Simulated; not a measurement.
# The cost of calculations on InSn3

InSn3 has 4 atoms, and is taken here with a charge of −1 and with spin multiplicity 1. A run at the PBE0-D4/def2-TZVPD level (224 basis functions) took 4.7 s, on 4 threads of an Arm Neoverse V2.

Neighbour distances: Sn–Sn 2.80 to 3.22 Å, In–Sn 2.99 Å. Single points, computed with an electronic-structure code. Settings: def2-TZVPD (224 functions); no search from other starts; core potential. Hardware for each run: 4 threads of an Arm Neoverse V2.
- PBE-D4 (started from an earlier run): 2.9 s; energy −833.24883 hartree, HOMO–LUMO gap 0.84 eV
- r²SCAN-D4 (started from an earlier run): 5.5 s; energy −833.54224 hartree, HOMO–LUMO gap 1.04 eV
- PBE0-D4: 4.7 s; energy −833.25589 hartree, HOMO–LUMO gap 2.05 eV

No ratio to PBE-D4 is drawn for r²SCAN-D4 or PBE0-D4, because of different settings or a start from an earlier run.

The PBE0-D4 run was launched with `dft run in.yaml --threads 4 --pin off --events-out ev --progress --plain --max-ram 4787MiB`.

Each time is the wall time of a single run on a host shared with other jobs, which makes it rough. The times of the program are those of a development build of December 2026. The results hold for the settings shown, and need not be converged.
